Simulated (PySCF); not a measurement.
# TmB2H8 at 2 levels of theory: results, times and hardware

TmB2H8 has 11 atoms, and is taken here as neutral and with spin multiplicity 1. A run at the B3LYP level (99 basis functions) needed 5.2 s in PySCF, on 2 threads of an Arm Neoverse V2, building on an earlier run. Every run below took under ten seconds.

Neighbour distances: Tm–B 2.53 Å, Tm–H 2.37 to 2.38 Å, B–H 1.21 to 1.25 Å. Single points with forces, computed with PySCF 2.14.0. Settings: Tm lcecp-0-SVP with ECP59, B def2-SVP, H def2-SVP (99 functions); density fitting; 13 f electrons in the core, outside the multiplicity; started from an earlier run. Hardware for each run: 2 threads of an Arm Neoverse V2.

| Method | Energy (hartree) | HOMO–LUMO gap (eV) | Dipole (D) | Wall time |
| --- | --- | --- | --- | --- |
| r²SCAN | −86.93761 | 5.22 | 0.16 | 9.1 s |
| B3LYP | −86.99939 | 5.92 | 0.15 | 5.2 s |

No cost ratio is given, because of a start from an earlier run.

The B3LYP run was launched with `OMP_NUM_THREADS=2 python run.py`.

Each time is the wall time of a single run on a shared host, where other jobs can slow it. The results hold for the settings shown, and need not be converged.
